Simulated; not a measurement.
# The cost of calculations on CH6BNS

CH6BNS (SMILES B=NC.S) has 10 atoms, and is taken here as neutral and with spin multiplicity 1. A run at the r²SCAN-D4/def2-SVP level (90 basis functions) took 2.8 s, on 2 threads of an Intel Xeon at 2.5 GHz (Skylake/Cascade Lake). Every run below took under ten seconds.

Neighbour distances include: C–N 1.40 Å, B–N 1.24 Å, S–H 1.33 Å, C–H 1.09 Å. No bond of normal length joins CH4BN and H2S, which come within 2.80 Å. Single points, run with an electronic-structure code. Hardware for each run: 2 threads of an Intel Xeon at 2.5 GHz (Skylake/Cascade Lake).
- r²SCAN-D4 (def2-SVP, 90 functions; no search from other starts): 2.8 s; energy −519.18234 hartree
- HF (STO-3G, 30 functions): 0.62 s; energy −512.14993 hartree

No cost ratio is given, since the runs differ in settings.

The r²SCAN-D4/def2-SVP run was launched with `dft run input.yaml --threads 2 --pin off --max-ram 4350MiB --events-out events.jsonl --progress --plain --runs-dir runs`.

Times are wall-clock times, each measured once on a host shared with other jobs, which makes it rough. The program was a development build of December 2026, and later builds may differ in speed. Unless noted, its times include a search for a lower state from other starts. Results belong to these settings; their convergence is not shown here.
